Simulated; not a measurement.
# What HF and r²SCAN cost for C4H7F

C4H7F has 12 atoms, and is taken here with a charge of +1 and with spin multiplicity 2. A run at the r²SCAN-D4/def2-SVP level (105 basis functions) took 3.0 s, on 2 threads of an Intel Xeon at 2.7 GHz. Every run below took under ten seconds.

Neighbour distances: C–F 1.35 Å, C–C 1.45 to 1.57 Å, C–H 1.08 to 1.11 Å. Single points, run with an electronic-structure code. Settings: unrestricted. Hardware for each run: 2 threads of an Intel Xeon at 2.7 GHz.
- r²SCAN-D4 (def2-SVP, 105 functions; no search from other starts): 3.0 s; energy −255.75745 hartree
- HF (STO-3G, 32 functions): 0.30 s; energy −251.39241 hartree

No ratio is drawn from the two times, since the runs differ in settings.

The r²SCAN-D4/def2-SVP run was launched with `dft run input.yaml --threads 2 --pin off --max-ram 4350MiB --events-out events.jsonl --progress --plain --runs-dir runs`.

Times are wall-clock times, each measured once on a host shared with other jobs, which makes it rough. The times of the program are those of a development build of December 2026. Unless noted, its times include a search for a lower state from other starts. Results belong to these settings; their convergence is not shown here.
